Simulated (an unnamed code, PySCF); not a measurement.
# The cost of calculations on C2H7NOSi

C2H7NOSi (SMILES NC(=O)C[SiH3]) has 12 atoms, and is taken here as neutral and with spin multiplicity 1. An NMR calculation at the B3LYP/pcSseg-2 level (285 basis functions) took 31 s in PySCF, on 1 thread of an Arm Neoverse V1.

Neighbour distances include: Si–C 1.89 Å, C–O 1.21 Å, C–N 1.36 Å, C–C 1.51 Å. NMR calculations, run with PySCF 2.14.0 (with in-house routines). Settings: pcSseg-2 (285 functions); density fitting. Hardware for each run: 1 thread of an Arm Neoverse V1.

| Method | Mean C shielding (ppm) | Mean H shielding (ppm) | HOMO–LUMO gap (eV) | Wall time |
| --- | --- | --- | --- | --- |
| B97-D | 84.9 | 27.81 | 5.25 | 46 s |
| PBE | 83.5 | 27.52 | 5.10 | 49 s |
| B3LYP | 80.2 | 27.82 | 6.92 | 31 s |
| PBE0 | 86.1 | 27.64 | 7.45 | 36 s |
| WP04 | 72.5 | 28.25 | 6.69 | 39 s |

On like hardware and at like settings, B3LYP took about 0.64 times as long as PBE. A ratio under one can come from fewer iterations or a quieter host. No ratio to PBE is drawn for PBE0 or WP04, because of possibly different loads on the hosts.

Another geometry was used too. Neighbour distances include: Si–C 1.91 Å, C–O 1.22 Å, C–N 1.35 Å, C–C 1.50 Å. Single point, run with the unnamed code. Settings: def2-SVP (109 functions); no search from other starts. r²SCAN-D4 result: energy −499.51832 hartree.

The r²SCAN-D4/def2-SVP run was launched with `dft run input.yaml --threads 2 --pin off --max-ram 4350MiB --events-out events.jsonl --progress --plain --runs-dir runs`.

Times are wall-clock times, each measured once on a shared host, where other jobs can slow it. Results belong to these settings; their convergence is not shown here.
